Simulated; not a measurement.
# What ωB97M-V and B3LYP5 cost for CH6ClPSi

CH6ClPSi (SMILES P[SiH2]CCl) has 10 atoms, and is taken here as neutral and with spin multiplicity 3, which need not be its ground state. A run at the B3LYP5/def2-TZVP level (178 basis functions) needed 64 s, on 2 threads of an Arm Neoverse V1. Every run below took under five minutes.

Neighbour distances include: Si–P 2.25 Å, C–Cl 1.78 Å, Si–C 1.89 Å, P–H 1.42 Å. Single points, computed with an electronic-structure code. Settings: unrestricted. Hardware for each run: 2 threads of an Arm Neoverse V1.

| Method | Basis | Energy (hartree) | Dipole (D) | Wall time | Notes |
| --- | --- | --- | --- | --- | --- |
| B3LYP5 | def2-TZVP (178 functions) | −1132.44107 | 1.09 | 64 s | also forces |
| ωB97M-V | 6-31G (60 functions) | −1132.26187 | – | 81 s |  |

No ratio is drawn from the two times, since the runs differ in settings.

The B3LYP5/def2-TZVP run was launched with `dft run in.yaml --threads 2 --pin off --events-out ev --progress --plain --max-ram 4352MiB`.

Each time is the wall time of a single run on a shared host, where other jobs can slow it. The times of the program are those of a development build of December 2026. Unless noted, its times include a search for a lower state from other starts. The results hold for the settings shown, and need not be converged.
